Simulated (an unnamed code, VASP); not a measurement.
# W17Se36: results and run times by method

The system is a supercell of composition W17Se36. A run at the r²SCANh level (53 atoms, 1×1×1 k mesh) needed 30 min in VASP, on one NVIDIA H100 GPU and 4 MPI ranks on an AMD EPYC 7R13 (Zen 3).

Cell: 53 atoms, edges of 9.750, 9.750 and 12.826 Å, angles of 90°, 90° and 120°, 19.92 Å³ per atom. Single points with forces and stress, computed with VASP 6.6.1. Settings: a 1×1×1 k mesh; no spin polarisation.

| Method | Basis | Pressure (GPa) | Largest force (eV/Å) | Wall time | Hardware | Notes |
| --- | --- | --- | --- | --- | --- | --- |
| PBE | PAW (Se, W_sv), 400 eV | 7.2 | 0.058 | 5.5 min | 1 MPI rank, Intel Xeon |  |
| r²SCANh | PAW (Se, W_sv), 440 eV | 3.5 | 0.528 | 30 min | 1 × NVIDIA H100 + 4 MPI ranks, AMD EPYC 7R13 (Zen 3) | PRECFOCK = Fast |

No cost ratio is given, since the runs differ in hardware and settings. The time of r²SCANh includes a first step with PBE, which took 6.8 min. A busy host probably lengthened the run of r²SCANh.

Cell: 53 atoms, edges of 9.750, 9.750 and 12.826 Å, angles of 90°, 90° and 120°, 19.92 Å³ per atom. Its atoms' positions may differ from those above. Single points with forces, computed with the unnamed code. Settings: a 1×1×1 shifted k mesh; spin-polarised; total moment held. Hardware for each run: one NVIDIA H100 GPU and 2 threads of an AMD EPYC 7R13 (Zen 3).

| Method | Basis | Gap (eV) | Largest force (eV/Å) | Net moment (μB) |
| --- | --- | --- | --- | --- |
| PBE | PAW (an earlier set), 550 eV | 0.20 | 0.019 | 2.00 |
| r²SCAN | PAW (an earlier set), 500 eV | 0.36 | 0.420 | 2.00 |

Each step of the r²SCANh run was launched with `mpirun -np 4 vasp_gam > vasp.out`.

Times are wall-clock times, each measured once on a host shared with other jobs, which makes it rough. Other jobs may have used the GPU too. The unnamed code was a development build of December 2026. Gaps lie between the cell's highest filled and lowest empty level on the k mesh. The 1×1×1 mesh is coarse, and a denser one would cost more. The results hold for the settings shown, and need not be converged.
